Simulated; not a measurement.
# What PBE and BHLYP cost for MgNH5OClF

MgNH5OClF has 10 atoms, and is taken here as neutral and with spin multiplicity 1. A geometry optimisation at the BHLYP-D4/def2-SVP level (103 basis functions) took 45 s, on 2 threads of an Intel Xeon Platinum 8581C (Emerald Rapids). Every run below took under a minute.

Neighbour distances at the start include: Mg–Cl 2.19 Å, Mg–O 1.99 Å, F–H 0.91 Å, O–H 0.95 Å. No bond of normal length joins MgHOCl, NH3 and HF, which come within 2.18 Å. Geometry optimisation, computed with an electronic-structure code. Settings: def2-SVP (103 functions). BHLYP-D4 took 45 s on 2 threads of an Intel Xeon Platinum 8581C (Emerald Rapids). Result: energy −892.80409 hartree, dipole 2.61 D.

Neighbour distances at the start include: Mg–Cl 2.21 Å, Mg–O 2.01 Å, F–H 0.93 Å, O–H 0.98 Å. No bond of normal length joins MgHOCl, HF and NH3, which come within 2.26 Å. Geometry optimisation, run with an electronic-structure code. Settings: 6-31G* (93 functions); unrestricted. PBE-D4 took 50 s on 2 threads of an Intel Xeon Platinum 8488C (Sapphire Rapids). Result: energy −892.70441 hartree, dipole 7.60 D.

The BHLYP-D4/def2-SVP run was launched with `dft run input.yaml --threads 2 --pin off --max-ram 3072MiB --backend cpu --events-out ev --progress --plain --runs-dir out`.

Each time is the wall time of a single run on a shared host, where other jobs can slow it. The times of the program are those of a development build of December 2026. Unless noted, its times include a search for a lower state from other starts. Results belong to these settings; their convergence is not shown here.
